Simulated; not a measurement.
# The cost of calculations on SiPNH3

SiPNH3 (SMILES N[Si]=P) has 6 atoms, and is taken here as neutral and with spin multiplicity 2. A run at the CCSD(T)/def2-SVP level (65 basis functions) took 17 s, on 1 thread of an Intel Xeon at 2.5 GHz (Skylake/Cascade Lake). Every run below took under a minute.

Neighbour distances: Si–P 2.14 Å, Si–N 1.73 Å, P–H 1.44 Å, N–H 1.02 Å. Single points, run with an electronic-structure code. Settings: unrestricted. Each run used 1 thread of an Intel Xeon at 2.5 GHz (Skylake/Cascade Lake).

| Method | Basis | Energy (hartree) | Correlation energy (hartree) | Wall time | Notes |
| --- | --- | --- | --- | --- | --- |
| MP2 | def2-TZVPP (157 functions) | −686.32575 | −0.44202 | 28 s | 11 frozen orbitals |
| CCSD(T) | def2-SVP (65 functions) | −686.00215 | −0.40982 | 17 s | 11 frozen orbitals |

No cost ratio is given, since the runs differ in settings. ⟨S²⟩ of the unrestricted determinant reaches 0.97, against 0.75 for a pure spin state. The T1 diagnostic reaches 0.051, so coupled cluster is less dependable here than usual.

Another geometry was used too. Neighbour distances: Si–P 2.18 Å, Si–N 1.71 Å, P–H 1.39 Å, N–H 1.01 Å. Single point, computed with an electronic-structure code. Settings: def2-SVP (65 functions); unrestricted; no search from other starts. r²SCAN-D4 took 12 s on 1 thread of an Intel Xeon at 2.5 GHz (Skylake/Cascade Lake). Result: energy −687.04321 hartree.

A busy host probably lengthened the run of r²SCAN-D4.

The CCSD(T)/def2-SVP run was launched with `dft run input.yaml --threads 1 --pin off --max-ram 2610MiB --events-out events.jsonl --progress --plain --runs-dir runs`.

Times are wall-clock times, each measured once on a shared host, where other jobs can slow it. The program was a development build of December 2026, and later builds may differ in speed. Unless noted, its times include a search for a lower state from other starts. Results belong to these settings; their convergence is not shown here.
